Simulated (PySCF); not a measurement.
What BP86 and PBE0 cost for C7H8

C7H8 (SMILES C#CC=C1CCC1) has 15 atoms, and is taken here as neutral and with spin multiplicity 1. A TDDFT calculation at the PBE0/def2-SVPD level (204 basis functions) took 29 s in PySCF, on 1 thread of an Arm Neoverse V2.

Neighbour distances: C–C 1.20 to 1.54 Å, C–H 1.05 to 1.09 Å. TDDFT calculations with polarisability, run with PySCF 2.14.0 (with in-house routines). Settings: density fitting. Each one ran with 1 thread of an Arm Neoverse V2.

Method  Basis                      Lowest singlet excitation (eV)  HOMO–LUMO gap (eV)  Wall time  Notes
BP86    6-31G* (114 functions)     5.03                            4.00                11 s       6 singlets
PBE0    def2-SVPD (204 functions)  5.42                            5.89                29 s       6 singlets and 2 triplets

No cost ratio is given, since the runs differ in settings.

Each time is the wall time of a single run on a shared host, where other jobs can slow it. The results hold for the settings shown, and need not be converged.
